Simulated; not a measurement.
How long does CCSD(T) take for C4H7FO?

C4H7FO (SMILES CC=C(F)OC) has 13 atoms, and is taken here as neutral and with spin multiplicity 1. A run at the CCSD(T)/def2-TZVPP level (284 basis functions) finished in 5.7 min, on 4 threads of an Arm Neoverse V2. Every run below took under ten minutes.

Neighbour distances: C–F 1.34 Å, C–O 1.33 to 1.42 Å, C–C 1.32 to 1.49 Å, C–H 1.08 to 1.09 Å. Single points, computed with an electronic-structure code. Each one ran with 4 threads of an Arm Neoverse V2.

Method     Basis                       Energy (hartree)  Correlation energy (hartree)  HOMO–LUMO gap (eV)  Dipole (D)  Wall time  Notes
PBE-D4     def2-TZVPP (284 functions)  −331.43011        –                             5.40                1.16        2.5 s      also forces
r²SCAN-D4  def2-TZVPP (284 functions)  −331.63548        –                             5.89                1.21        4.7 s      also forces
B3LYP-D4   def2-TZVPP (284 functions)  −331.82912        –                             7.16                1.22        4.8 s      also forces
PBE0-D4    def2-TZVPP (284 functions)  −331.44740        –                             7.65                –           2.9 s
ωB97X-V    def2-TZVPP (284 functions)  −331.70348        –                             12.13               –           7.5 s
B2PLYP     def2-TZVPP (284 functions)  −331.55939        –                             –                   –           6.0 s      6 frozen orbitals
MP2        def2-QZVPP (552 functions)  −331.19876        −1.23377                      –                   –           27 s       6 frozen orbitals
CCSD(T)    def2-TZVPP (284 functions)  −331.18241        −1.23228                      –                   –           5.7 min    6 frozen orbitals

At the same numerical settings on the same kind of machine, r²SCAN-D4/def2-TZVPP took about 1.9 times as long as PBE-D4/def2-TZVPP, and B3LYP-D4/def2-TZVPP about 1.9 times. No ratio to PBE-D4/def2-TZVPP is drawn for the other higher levels, since the runs differ in settings.

The CCSD(T)/def2-TZVPP run was launched with:
    dft run in.yaml --threads 4 --pin off --events-out ev --progress --plain --max-ram 10444MiB

Times are wall-clock times, each measured once on a shared host, where other jobs can slow it. The program was a development build of December 2026, and later builds may differ in speed. Unless noted, its times include a search for a lower state from other starts. The results hold for the settings shown, and need not be converged.
